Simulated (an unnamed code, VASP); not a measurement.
# How long does HSE06 take for Al32NO46?

The system is a supercell of composition Al32NO46. A run at the HSE06 level (79 atoms, 1×1×1 k mesh) needed 2.1 min in the unnamed code, on 8 threads of an Arm Neoverse V1, building on an earlier run.

Cell: 79 atoms, edges of 10.361 Å, angles of 55.3°, 8.87 Å³ per atom. Single points with forces, run with the unnamed code. Settings: spin-polarised; total moment held. Each one ran with 8 threads of an Arm Neoverse V1.

| Method | Basis | k mesh | Gap (eV) | Largest force (eV/Å) | Net moment (μB) | Wall time | Notes |
| --- | --- | --- | --- | --- | --- | --- | --- |
| PBE | PAW (an earlier set), 420 eV | 2×2×2 shifted | 1.32 | 0.095 | 1.00 | 98 s | started from an earlier run; also populations, field gradients and analysis of states |
| r²SCAN | PAW (an earlier set), 500 eV | 1×1×1 | 1.89 | 0.187 | 1.00 | 21 s |  |
| HSE06 | PAW (an earlier set), 420 eV | 1×1×1 | 2.42 | 0.291 | 1.00 | 2.1 min | started from an earlier run; also populations, field gradients and analysis of states |

No ratio to PBE is drawn for r²SCAN or HSE06, since the runs differ in settings.

The cell is the same as above. Single points with forces, stress and populations, run with VASP 6.6.1. Settings: a 1×1×1 k mesh; spin-polarised; total moment held. Each run used one NVIDIA H100 GPU and 1 MPI rank on an AMD EPYC 7R13 (Zen 3).

| Method | Basis | Pressure (GPa) | Largest force (eV/Å) | Net moment (μB) | Notes |
| --- | --- | --- | --- | --- | --- |
| PBE | PAW (Al, N, O), 520 eV | 0.8 | 0.015 | 1.00 |  |
| r²SCAN | PAW (Al, N, O), 580 eV | −7.0 | 0.197 | 1.00 | also fields on a grid |

The HSE06 run was launched with `dft run input.yaml --threads 8 --pin off --max-ram 19783MiB --backend cpu --events-out ev --progress --plain --runs-dir out`.

Times are wall-clock times, each measured once on a host shared with other jobs, which makes it rough. Other jobs may have used the GPU too. The times of the unnamed code are those of a development build of December 2026. With spin, its times can include a search for a lower state. Gaps lie between the cell's highest filled and lowest empty level on the k mesh. The 1×1×1 mesh is coarse, and a denser one would cost more. Results belong to these settings; their convergence is not shown here.
